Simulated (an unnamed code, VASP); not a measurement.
# What r²SCAN cost for CsAuBr3

The system is a crystal of composition CsAuBr3. A relaxation of cell and atoms at the r²SCAN+rVV10 level (10 atoms, 4×4×4 k mesh) needed 2.1 min in the unnamed code, on 4 threads of an Arm Neoverse V1.

Starting cell: 10 atoms, space group R-3m, edges of 8.445 Å, angles of 51°, 33.55 Å³ per atom. Relaxation of cell and atoms, computed with the unnamed code. Further output: fields on a grid. Settings: plane waves to 500 eV with PAW; a 4×4×4 k mesh; no spin polarisation. r²SCAN+rVV10 took 2.1 min on 4 threads of an Arm Neoverse V1. Result: relaxed volume 33.22 Å³/atom, no gap.

The cell is the same as at the start above. Single point with forces and stress, computed with VASP 6.6.1. Settings: plane waves to 500 eV with PAW (Au, Br, Cs_sv); a 4×4×4 k mesh; no spin polarisation; PBEsol. Result: no gap, pressure 0.0 GPa.

The r²SCAN+rVV10 run was launched with `dft run input.yaml --threads 4 --pin off --max-ram 4608MiB --backend cpu --events-out ev --progress --plain --runs-dir out`.

Each time is the wall time of a single run on a shared host, where other jobs can slow it. The times of the unnamed code are those of a development build of December 2026. Results belong to these settings; their convergence is not shown here.
